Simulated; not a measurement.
# Si3H4 at 2 levels of theory: results, times and hardware

Si3H4 has 7 atoms, and is taken here as neutral and with spin multiplicity 1. A run at the r²SCAN-D4/def2-SVP level (74 basis functions) finished in 1.3 s, on 2 threads of an Arm Neoverse V1.

Neighbour distances: Si–Si 2.26 to 2.29 Å, Si–H 1.48 to 1.50 Å. Single points, computed with an electronic-structure code. Each one ran with 2 threads of an Arm Neoverse V1.
- r²SCAN-D4 (def2-SVP, 74 functions; no search from other starts): 1.3 s; energy −870.36593 hartree
- HF (STO-3G, 31 functions): 0.14 s; energy −858.90343 hartree

No ratio is drawn from the two times, since the runs differ in settings.

The r²SCAN-D4/def2-SVP run was launched with `dft run input.yaml --threads 2 --pin off --max-ram 4350MiB --events-out events.jsonl --progress --plain --runs-dir runs`.

Each time is the wall time of a single run on a host shared with other jobs, which makes it rough. The program was a development build of December 2026, and later builds may differ in speed. Unless noted, its times include a search for a lower state from other starts. Results belong to these settings; their convergence is not shown here.
